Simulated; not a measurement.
# C2H6HgO2: results and run times by method

C2H6HgO2 has 11 atoms, and is taken here with a charge of −1 and with spin multiplicity 2. A run at the HSE06-D4/def2-TZVPD level (254 basis functions) finished in 13 s, on 4 threads of an Intel Xeon Platinum 8259CL (Cascade Lake), building on an earlier run. Every run below took under a minute.

Neighbour distances: Hg–O 2.00 Å, C–O 1.41 Å, C–H 1.11 to 1.12 Å. Single points, computed with an electronic-structure code. Settings: def2-TZVPD (254 functions); unrestricted; no search from other starts; core potential. Each run used 4 threads of an Intel Xeon Platinum 8259CL (Cascade Lake).
- PBE-D4 (started from an earlier run): 7.5 s; energy −383.58323 hartree
- HSE06-D4 (started from an earlier run): 13 s; energy −383.52696 hartree
- PBE0-D4: 13 s; energy −383.53937 hartree

No ratio to PBE-D4 is drawn for HSE06-D4 or PBE0-D4, because of different settings or a start from an earlier run. The highest filled level lies above zero in at least one run, where the extra charge is then held only by the finite basis.

The HSE06-D4 run was launched with `dft run in.yaml --threads 4 --pin off --events-out ev --progress --plain --max-ram 8704MiB`.

Times are wall-clock times, each measured once on a host shared with other jobs, which makes it rough. The program was a development build of December 2026, and later builds may differ in speed. The results hold for the settings shown, and need not be converged.
